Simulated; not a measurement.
# Si2P: results and run times by method

Si2P has 3 atoms, and is taken here with a charge of +1 and with spin multiplicity 3, which need not be its ground state. A run at the CCSDT(Q)/cc-pVTZ level (102 basis functions) needed 29 s, on one NVIDIA H100 GPU and 2 threads of an AMD EPYC 7R13 (Zen 3).

Neighbour distances: Si–P 2.10 Å, Si–Si 2.23 Å. Single points, run with an electronic-structure code.

| Method | Basis | Energy (hartree) | Correlation energy (hartree) | Wall time | Hardware | Notes |
| --- | --- | --- | --- | --- | --- | --- |
| LDA | cc-pVDZ (54 functions) | −916.33579 | – | 5.5 s | 1 thread, Arm Neoverse V1 | unrestricted |
| PBE | cc-pVDZ (54 functions) | −919.46795 | – | 14 s | 1 thread, Arm Neoverse V1 | unrestricted |
| B97M-V | cc-pVDZ (54 functions) | −919.68224 | – | 56 s | 1 thread, Arm Neoverse V1 | unrestricted |
| r²SCAN | cc-pVDZ (54 functions) | −919.82772 | – | 39 s | 1 thread, Arm Neoverse V1 | unrestricted |
| HF | cc-pVDZ (54 functions) | −918.23254 | – | 8.5 s | 1 thread, Arm Neoverse V1 | unrestricted |
| B3LYP | cc-pVDZ (54 functions) | −919.96276 | – | 12 s | 1 thread, Arm Neoverse V1 | unrestricted |
| PBE0 | cc-pVDZ (54 functions) | −919.53704 | – | 11 s | 1 thread, Arm Neoverse V1 | unrestricted |
| ωB97M-V | cc-pVDZ (54 functions) | −919.85160 | – | 56 s | 1 thread, Arm Neoverse V1 | unrestricted |
| B2PLYP | cc-pVDZ (54 functions) | −919.52940 | – | 21 s | 1 thread, Arm Neoverse V1 | 15 frozen orbitals; unrestricted |
| MP2 | def2-SVP (54 functions) | −918.12286 | −0.19389 | 9.5 s | 1 thread, Arm Neoverse V1 | 15 frozen orbitals; unrestricted |
| RPA@PBE | cc-pVDZ (54 functions) | −918.62462 | −0.44402 | 16 s | 1 thread, Arm Neoverse V1 | 15 frozen orbitals; unrestricted |
| MRCISD+Q(2,4) | 6-31G (39 functions) | −918.23398 | – | 1.4 s | 1 thread, Arm Neoverse V1 | frozen core; restricted open-shell; no search from other starts |
| CCSD(T) | cc-pVDZ (54 functions) | −918.49795 | −0.26541 | 47 s | 1 thread, Arm Neoverse V1 | 15 frozen orbitals; unrestricted |
| CCSD(T) | def2-TZVPP (126 functions) | −918.57011 | −0.31984 | 43 s | 1 × NVIDIA H100 + 2 threads, AMD EPYC 7R13 (Zen 3) | 15 frozen orbitals; unrestricted |
| CCSDT(Q) | cc-pVTZ (102 functions) | −918.59784 | −0.33312 | 29 s | 1 × NVIDIA H100 + 2 threads, AMD EPYC 7R13 (Zen 3) | 15 frozen orbitals; unrestricted |

No ratio to PBE/cc-pVDZ is drawn for the higher levels, because of different hardware or settings or searches for a lower state. ⟨S²⟩ of the unrestricted determinant reaches 2.75, against 2.00 for a pure spin state. The T1 diagnostic reaches 0.094, so coupled cluster is less dependable here than usual.

The CCSDT(Q)/cc-pVTZ run was launched with `dft run in.yaml --threads 2 --pin off --events-out ev --progress --plain --max-ram 24576MiB --backend cuda --devices 0, --max-vram 18GiB`.

Times are wall-clock times, each measured once on a host shared with other jobs, which makes it rough. Other jobs may have used the GPU too. The times of the program are those of a development build of December 2026. Unless noted, its times include a search for a lower state from other starts. The results hold for the settings shown, and need not be converged.
